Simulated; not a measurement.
# How long does r²SCAN take for C4H5BN2O?

C4H5BN2O (SMILES Bc1ccn(C=O)n1) has 13 atoms, and is taken here as neutral and with spin multiplicity 1. A run at the r²SCAN-D4/def2-SVP level (137 basis functions) needed 3.6 s, on 2 threads of an Intel Xeon at 2.7 GHz. Every run below took under ten seconds.

Neighbour distances include: C–O 1.20 Å, N–N 1.34 Å, C–N 1.32 to 1.38 Å, C–C 1.36 to 1.44 Å. Single points, run with an electronic-structure code. Each run used 2 threads of an Intel Xeon at 2.7 GHz.
- r²SCAN-D4 (def2-SVP, 137 functions; no search from other starts): 3.6 s; energy −364.49552 hartree, HOMO–LUMO gap 4.02 eV
- HF (STO-3G, 45 functions): 0.65 s; energy −358.16316 hartree

No cost ratio is given, since the runs differ in settings.

The r²SCAN-D4/def2-SVP run was launched with `dft run input.yaml --threads 2 --pin off --max-ram 5220MiB --events-out events.jsonl --progress --plain --runs-dir runs`.

Each time is the wall time of a single run on a host shared with other jobs, which makes it rough. The program was a development build of December 2026, and later builds may differ in speed. Unless noted, its times include a search for a lower state from other starts. Results belong to these settings; their convergence is not shown here.
